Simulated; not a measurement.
# BeCo2Te3 at 2 levels of theory: results, times and hardware

The system is a crystal of composition BeCo2Te3. A run at the r²SCAN level (6 atoms, 12×12×4 k mesh) finished in 1.9 min, on 1 thread of an Intel Xeon Platinum 8259CL (Cascade Lake).

Cell: 6 atoms, space group P3m1, edges of 3.968, 3.968 and 9.999 Å, angles of 90°, 90° and 120°, 22.72 Å³ per atom. Single points with forces and stress, computed with an electronic-structure code. Settings: a 12×12×4 k mesh; no spin polarisation. Hardware for each run: 1 thread of an Intel Xeon Platinum 8259CL (Cascade Lake).
- PBE (plane waves to 420 eV with PAW; also bands on a path, DOS, Bader charges and populations): 4.9 min; no gap, pressure 0.0 GPa, largest force 0.005 eV/Å
- r²SCAN (plane waves to 500 eV with PAW): 1.9 min; no gap, pressure −1.3 GPa, largest force 0.128 eV/Å

No ratio is drawn from the two times, since the runs differ in settings.

The r²SCAN run was launched with `dft run input.yaml --threads 1 --pin off --max-ram 2560MiB --backend cpu --events-out ev --progress --plain --runs-dir out`.

Times are wall-clock times, each measured once on a host shared with other jobs, which makes it rough. The program was a development build of December 2026, and later builds may differ in speed. Results belong to these settings; their convergence is not shown here.
